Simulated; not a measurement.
# How long does CCSD(T) take for C2H3Ge?

C2H3Ge (SMILES C#[C][GeH2-]) has 6 atoms, and is taken here with a charge of −1 and with spin multiplicity 1. A run at the CCSD(T)/def2-SVPD level (102 basis functions) finished in 28 s, on 1 thread of an AMD EPYC (Zen 3). Every run below took under a minute.

Neighbour distances: Ge–C 2.01 Å, C–C 1.23 Å, Ge–H 1.61 Å, C–H 1.07 Å. Single points, run with an electronic-structure code. Each one ran with 1 thread of an AMD EPYC (Zen 3).
- PBE0 (def2-TZVPD, 155 functions; also forces): 13 s; energy −2154.63218 hartree, HOMO–LUMO gap 4.53 eV
- MP2 (def2-TZVPPD, 179 functions; 11 frozen orbitals): 17 s; energy −2153.38332 hartree, correlation energy −0.57632 hartree
- CCSD(T) (def2-SVPD, 102 functions; 11 frozen orbitals): 28 s; energy −2153.00746 hartree, correlation energy −0.55220 hartree

No ratio to PBE0/def2-TZVPD is drawn for MP2/def2-TZVPPD or CCSD(T)/def2-SVPD, since the runs differ in settings.

Another geometry was used too. Neighbour distances: Ge–C 2.00 Å, C–C 1.21 Å, Ge–H 1.73 Å, C–H 1.06 Å. Single point, run with an electronic-structure code. Settings: def2-SVPD (102 functions); no search from other starts. r²SCAN-D4 took 4.2 s on 1 thread of an AMD EPYC (Zen 3). Result: energy −2154.58631 hartree.

The CCSD(T)/def2-SVPD run was launched with `dft run input.yaml --threads 1 --pin off --max-ram 2610MiB --events-out events.jsonl --progress --plain --runs-dir runs`.

Each time is the wall time of a single run on a shared host, where other jobs can slow it. The times of the program are those of a development build of December 2026. Unless noted, its times include a search for a lower state from other starts. The results hold for the settings shown, and need not be converged.
